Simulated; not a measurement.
# The cost of calculations on C3H7FOZn

C3H7FOZn has 13 atoms, and is taken here as neutral and with spin multiplicity 3, which need not be its ground state. A run at the r²SCAN-D4/def2-SVP level (136 basis functions) finished in 6.3 s, on 2 threads of an Arm Neoverse V1. Every run below took under a minute.

Neighbour distances include: Zn–O 1.86 Å, C–F 1.38 Å, C–C 1.48 Å, O–H 0.96 Å. No bond of normal length joins C3H6F and ZnHO, which come within 2.29 Å. Single points, run with an electronic-structure code. Settings: unrestricted. Each one ran with 2 threads of an Arm Neoverse V1.
- r²SCAN-D4 (def2-SVP, 136 functions; no search from other starts): 6.3 s; energy −2072.26490 hartree
- HF (STO-3G, 50 functions): 11 s; energy −2045.58205 hartree

No cost ratio is given, since the runs differ in settings. ⟨S²⟩ of the unrestricted determinant reaches 3.02, against 2.00 for a pure spin state.

The r²SCAN-D4/def2-SVP run was launched with `dft run input.yaml --threads 2 --pin off --max-ram 6090MiB --events-out events.jsonl --progress --plain --runs-dir runs`.

Each time is the wall time of a single run on a shared host, where other jobs can slow it. The program was a development build of December 2026, and later builds may differ in speed. Unless noted, its times include a search for a lower state from other starts. Results belong to these settings; their convergence is not shown here.
